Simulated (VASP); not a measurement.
# How long does r²SCAN take for BaN2O6?

The system is a periodic cell of composition BaN2O6. A run at the r²SCAN level (36 atoms, 3×3×3 k mesh) took 3.4 min in VASP, on one NVIDIA H100 GPU and 1 MPI rank on an AMD EPYC 7R13 (Zen 3).

Cell: 36 atoms, edges of 8.126 Å, angles of 90°, 14.90 Å³ per atom. Single points with forces, stress and field gradients, computed with VASP 6.6.1. Settings: a 3×3×3 k mesh; no spin polarisation.

| Method | Basis | Gap (eV) | Pressure (GPa) | Largest force (eV/Å) | Wall time | Hardware |
| --- | --- | --- | --- | --- | --- | --- |
| PBE | PAW (Ba_sv, N, O), 520 eV | 3.65 | 2.8 | 0.384 | 6.0 min | 1 MPI rank, Intel Xeon Platinum 8488C (Sapphire Rapids) |
| r²SCAN | PAW (Ba_sv, N, O), 580 eV | 4.13 | −0.1 | 0.107 | 3.4 min | 1 × NVIDIA H100 + 1 MPI rank, AMD EPYC 7R13 (Zen 3) |

No ratio is drawn from the two times, since the runs differ in hardware and settings. The time of r²SCAN includes a first step with PBE, which took 73 s. A busy host probably lengthened the run of r²SCAN.

Each step of the r²SCAN run was launched with `mpirun -np 1 vasp_std > vasp.out`.

Each time is the wall time of a single run on a shared host, where other jobs can slow it. Other jobs may have used the GPU too. Gaps are read on the k mesh, which can miss the band edges. The results hold for the settings shown, and need not be converged.
